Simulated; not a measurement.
How long does CCSD(T) take for C2H3OS?

C2H3OS has 7 atoms, and is taken here with a charge of +1 and with spin multiplicity 1. A run at the CCSD(T)/def2-TZVPP level (177 basis functions) finished in 55 s, on 2 threads of an Arm Neoverse V2. Every run below took under a minute.

Neighbour distances: S–O 1.51 Å, C–C 1.20 Å, O–H 1.09 Å, C–H 1.07 Å. No bond of normal length joins HSO and C2H2, which come within 1.74 Å. Single points, run with an electronic-structure code. Settings: def2-TZVPP (177 functions). Each run used 2 threads of an Arm Neoverse V2.

Method     Energy (hartree)  Correlation energy (hartree)  HOMO–LUMO gap (eV)  Wall time  Notes
PBE-D4     −550.68218        –                             –                   4.7 s
r²SCAN-D4  −550.90555        –                             –                   8.0 s
B3LYP-D4   −551.05089        –                             –                   3.8 s
PBE0-D4    −550.70374        –                             2.05                3.8 s
ωB97M-V    −550.95161        –                             –                   21 s
CCSD(T)    −550.25868        −0.77746                      –                   55 s       8 frozen orbitals

At the same numerical settings on the same kind of machine, r²SCAN-D4 took about 1.7 times as long as PBE-D4, ωB97M-V about 4.4 times and CCSD(T) about 12 times.

The CCSD(T) run was launched with:
    dft run in.yaml --threads 2 --pin off --events-out ev --progress --plain --max-ram 4352MiB

Each time is the wall time of a single run on a host shared with other jobs, which makes it rough. The times of the program are those of a development build of December 2026. Unless noted, its times include a search for a lower state from other starts. Results belong to these settings; their convergence is not shown here.
